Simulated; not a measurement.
The cost of calculations on CH5FGa2O

CH5FGa2O (SMILES C[O][Ga]([F])[GaH2]) has 10 atoms, and is taken here as neutral and with spin multiplicity 1. A run at the CCSD(T)/def2-TZVPP level (259 basis functions) needed 16 s, on one NVIDIA H100 GPU and 2 threads of an AMD EPYC 7R13 (Zen 3). Every run below took under a minute.

Neighbour distances include: Ga–Ga 2.46 Å, Ga–F 1.76 Å, Ga–O 1.78 Å, C–O 1.40 Å. Single points, run with an electronic-structure code.

Method        Basis                       Energy (hartree)  Correlation energy (hartree)  HOMO–LUMO gap (eV)  Dipole (D)  Wall time  Hardware                                            Notes
LDA           def2-TZVPP (259 functions)  −4058.41893       –                             2.89                –           3.0 s      2 threads, AMD EPYC 7R13 (Zen 3)
BLYP-D4       def2-TZVPP (259 functions)  −4066.15275       –                             2.98                –           4.5 s      2 threads, AMD EPYC 7R13 (Zen 3)
B97M-V        def2-TZVPP (259 functions)  −4065.24161       –                             3.43                –           17 s       2 threads, AMD EPYC 7R13 (Zen 3)
r²SCAN-D4     def2-TZVPP (259 functions)  −4065.91578       –                             3.53                3.53        9.6 s      2 threads, AMD EPYC 7R13 (Zen 3)                    also forces
CAM-B3LYP-D4  def2-TZVPP (259 functions)  −4066.21452       –                             7.27                –           9.5 s      2 threads, AMD EPYC 7R13 (Zen 3)
HSE06-D4      def2-TZVPP (259 functions)  −4065.29832       –                             4.30                –           8.0 s      2 threads, AMD EPYC 7R13 (Zen 3)
PBE0-D4       def2-TZVPP (259 functions)  −4065.30968       –                             5.06                –           7.5 s      2 threads, AMD EPYC 7R13 (Zen 3)
PBE-QIDH      def2-TZVPP (259 functions)  −4064.60306       –                             –                   –           14 s       2 threads, AMD EPYC 7R13 (Zen 3)                    21 frozen orbitals
MP2           def2-QZVPP (499 functions)  −4063.48421       −1.66308                      –                   –           14 s       1 × NVIDIA H100 + 2 threads, AMD EPYC 7R13 (Zen 3)  21 frozen orbitals
RPA@PBE       def2-TZVPP (259 functions)  −4063.36377       −1.73651                      –                   –           18 s       2 threads, AMD EPYC 7R13 (Zen 3)                    21 frozen orbitals
CCSD(T)       def2-TZVPP (259 functions)  −4062.89859       −1.16924                      –                   –           16 s       1 × NVIDIA H100 + 2 threads, AMD EPYC 7R13 (Zen 3)  21 frozen orbitals

With matching settings and hardware, B97M-V/def2-TZVPP took about 3.8 times as long as BLYP-D4/def2-TZVPP, PBE0-D4/def2-TZVPP about 1.7 times and PBE-QIDH/def2-TZVPP about 3.1 times. No ratio to BLYP-D4/def2-TZVPP is drawn for some of the others, because of different hardware or settings or possibly different loads on the hosts. A busy host probably lengthened the runs of MP2/def2-QZVPP and CCSD(T)/def2-TZVPP.

The CCSD(T)/def2-TZVPP run was launched with:
    dft run in.yaml --threads 2 --pin off --events-out ev --progress --plain --max-ram 32768MiB --backend cuda --devices 0, --max-vram 18GiB

Each time is the wall time of a single run on a shared host, where other jobs can slow it. Other jobs may have used the GPU too. The times of the program are those of a development build of December 2026. Unless noted, its times include a search for a lower state from other starts. The results hold for the settings shown, and need not be converged.
